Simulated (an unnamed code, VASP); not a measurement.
# Ga2AsP at 2 levels of theory: results, times and hardware

The system is a crystal of composition Ga2AsP. A relaxation of cell and atoms at the r²SCAN+rVV10 level (8 atoms, 4×4×4 k mesh) took 77 min in VASP, with 1 MPI rank on an Intel Xeon (Emerald Rapids).

Starting cell: 8 atoms, space group Cmcm, edges of 5.359, 5.359 and 5.194 Å, angles of 90°, 90° and 93.9°, 18.60 Å³ per atom. Relaxation of cell and atoms, run with VASP 6.6.1. Settings: plane waves to 550 eV with PAW (As, Ga_d, P); a 4×4×4 k mesh; no spin polarisation. r²SCAN+rVV10 took 77 min with 1 MPI rank on an Intel Xeon (Emerald Rapids). Result: relaxed volume 19.00 Å³/atom, no gap.

The time of r²SCAN+rVV10 includes a first relaxation with PBE, which took 14 min.

Starting cell: 8 atoms, space group Cmcm, edges of 5.611, 5.611 and 5.668 Å, angles of 90°, 90° and 74.2°, 21.46 Å³ per atom. Relaxation of cell and atoms, run with the unnamed code. Settings: plane waves to 420 eV with PAW; a 4×4×4 k mesh; no spin polarisation; PBEsol on 2 threads of an AMD EPYC 7R13 (Zen 3). Result: relaxed volume 18.60 Å³/atom, no gap.

Each step of the r²SCAN+rVV10 run was launched with `mpirun -np 1 vasp_std > vasp.out`.

Times are wall-clock times, each measured once on a host shared with other jobs, which makes it rough. The unnamed code was a development build of December 2026. Results belong to these settings; their convergence is not shown here.
